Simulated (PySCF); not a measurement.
The cost of calculations on C8H15NSi2

C8H15NSi2 (SMILES CN(C)[SiH2]c1ccc([SiH3])cc1) has 26 atoms, and is taken here as neutral and with spin multiplicity 1. An NMR calculation at the PBE0/pcSseg-1 level (276 basis functions) took 60 s in PySCF, on 2 threads of an Intel Xeon at 2.6 GHz. Every run below took under five minutes.

Neighbour distances include: Si–N 1.74 Å, Si–C 1.88 Å, C–N 1.44 Å, C–C 1.39 to 1.40 Å. NMR calculations, run with PySCF 2.14.0 (with in-house routines). Settings: pcSseg-1 (276 functions); density fitting. Hardware for each run: 2 threads of an Intel Xeon at 2.6 GHz.

Method  Mean C shielding (ppm)  Mean H shielding (ppm)  HOMO–LUMO gap (eV)  Wall time  Notes
PBE     66.3                    26.50                   3.15                60 s
PBE0    69.3                    26.60                   5.29                60 s       also field gradients and fields on a grid

No cost ratio is given, since the runs differ in settings.

Times are wall-clock times, each measured once on a host shared with other jobs, which makes it rough. Results belong to these settings; their convergence is not shown here.
